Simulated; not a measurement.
# The cost of calculations on ZnSi2H6

ZnSi2H6 has 9 atoms, and is taken here as neutral and with spin multiplicity 1. A run at the CCSD(T)/def2-TZVPP level (232 basis functions) took 53 s, on 4 threads of an Arm Neoverse V2, building on an earlier run. Every run below took under a minute.

Neighbour distances: Zn–Si 2.39 Å, Si–H 1.51 Å. Single points, run with an electronic-structure code. Settings: no search from other starts. Each run used 4 threads of an Arm Neoverse V2.

| Method | Basis | Energy (hartree) | Correlation energy (hartree) | HOMO–LUMO gap (eV) | Wall time | Notes |
| --- | --- | --- | --- | --- | --- | --- |
| LDA | def2-TZVP (158 functions) | −2356.71404 | – | 3.71 | 0.60 s | started from an earlier run |
| PBE-D4 | def2-TZVP (158 functions) | −2361.41526 | – | 3.77 | 1.1 s | started from an earlier run |
| r²SCAN-D4 | def2-TZVP (158 functions) | −2361.91710 | – | 4.17 | 2.0 s | started from an earlier run |
| HF | STO-3G (42 functions) | −2331.89629 | – | 8.16 | 0.35 s |  |
| B3LYP-D4 | def2-TZVP (158 functions) | −2362.10164 | – | 5.01 | 1.4 s | started from an earlier run |
| HSE06-D4 | def2-TZVP (158 functions) | −2361.47877 | – | 4.69 | 1.4 s | started from an earlier run |
| PBE0-D4 | def2-TZVP (158 functions) | −2361.49486 | – | 5.43 | 1.4 s | started from an earlier run |
| MP2 | def2-TZVP (158 functions) | −2359.82695 | −0.66464 | – | 1.0 s | 19 frozen orbitals; started from an earlier run |
| RPA@PBE | def2-TZVP (158 functions) | −2360.13432 | −1.04330 | – | 2.0 s | 19 frozen orbitals; started from an earlier run |
| CCSD(T) | def2-TZVPP (232 functions) | −2359.96104 | −0.79761 | – | 53 s | 19 frozen orbitals; started from an earlier run |

No ratio to PBE-D4/def2-TZVP is drawn for the higher levels, because of different settings or a start from an earlier run.

The CCSD(T)/def2-TZVPP run was launched with `dft run in.yaml --threads 4 --pin off --events-out ev --progress --plain --max-ram 3916MiB`.

Each time is the wall time of a single run on a shared host, where other jobs can slow it. The program was a development build of December 2026, and later builds may differ in speed. The results hold for the settings shown, and need not be converged.
